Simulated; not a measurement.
# Timings for CH6Cl3Si2: PBE, CCSD(T) and more

CH6Cl3Si2 has 12 atoms, and is taken here as neutral and with spin multiplicity 2. A run at the CCSD(T)/def2-TZVPP level (325 basis functions) finished in 20 s, on one NVIDIA H100 GPU and 4 threads of an AMD EPYC 7R13 (Zen 3). Every run below took under a minute.

Neighbour distances: Si–Cl 2.05 Å, Si–C 1.87 Å, Si–H 1.49 to 1.68 Å, C–H 1.09 Å. No bond of normal length joins SiHCl3 and CH5Si, which come within 1.85 Å. The geometry comes from a search for a transition state. Single points, computed with an electronic-structure code. Settings: unrestricted.

| Method | Basis | Energy (hartree) | Correlation energy (hartree) | Wall time | Hardware | Notes |
| --- | --- | --- | --- | --- | --- | --- |
| BLYP-D4 | def2-TZVPP (325 functions) | −2001.45586 | – | 9.0 s | 1 × NVIDIA H100 + 4 threads, AMD EPYC 7R13 (Zen 3) |  |
| PBE-D4 | def2-TZVPP (325 functions) | −2000.56443 | – | 12 s | 1 × NVIDIA H100 + 4 threads, AMD EPYC 7R13 (Zen 3) |  |
| B97M-V | def2-TZVPP (325 functions) | −2000.97496 | – | 18 s | 1 × NVIDIA H100 + 4 threads, AMD EPYC 7R13 (Zen 3) |  |
| r²SCAN-D4 | def2-TZVPP (325 functions) | −2001.31292 | – | 30 s | 1 × NVIDIA H100 + 4 threads, AMD EPYC 7R13 (Zen 3) |  |
| HF | STO-3G (56 functions) | −1975.93212 | – | 0.51 s | 4 threads, AMD EPYC 7R13 (Zen 3) |  |
| B3LYP-D4 | def2-TZVPP (325 functions) | −2001.58447 | – | 7.0 s | 1 × NVIDIA H100 + 4 threads, AMD EPYC 7R13 (Zen 3) |  |
| PBE0-D4 | def2-TZVPP (325 functions) | −2000.73768 | – | 13 s | 1 × NVIDIA H100 + 4 threads, AMD EPYC 7R13 (Zen 3) |  |
| ωB97M-V | def2-TZVPP (325 functions) | −2001.32757 | – | 11 s | 1 × NVIDIA H100 + 4 threads, AMD EPYC 7R13 (Zen 3) |  |
| PBE-QIDH | def2-TZVPP (325 functions) | −2000.29634 | – | 6.5 s | 1 × NVIDIA H100 + 4 threads, AMD EPYC 7R13 (Zen 3) | 26 frozen orbitals |
| MP2 | def2-QZVPP (587 functions) | −1999.03066 | −1.08144 | 7.5 s | 1 × NVIDIA H100 + 4 threads, AMD EPYC 7R13 (Zen 3) | 26 frozen orbitals |
| RPA@PBE | def2-TZVPP (325 functions) | −1999.51686 | −1.70823 | 9.0 s | 1 × NVIDIA H100 + 4 threads, AMD EPYC 7R13 (Zen 3) | 26 frozen orbitals |
| CCSD(T) | def2-TZVPP (325 functions) | −1999.01518 | −1.12411 | 20 s | 1 × NVIDIA H100 + 4 threads, AMD EPYC 7R13 (Zen 3) | 26 frozen orbitals |

No ratio to PBE-D4/def2-TZVPP is drawn for the higher levels, because of different settings or searches for a lower state.

The CCSD(T)/def2-TZVPP run was launched with `dft run in.yaml --threads 4 --pin off --events-out ev --progress --plain --max-ram 66560MiB --backend cuda --devices 0, --max-vram 37GiB`.

Each time is the wall time of a single run on a shared host, where other jobs can slow it. Other jobs may have used the GPU too. The times of the program are those of a development build of December 2026. Unless noted, its times include a search for a lower state from other starts. Results belong to these settings; their convergence is not shown here.
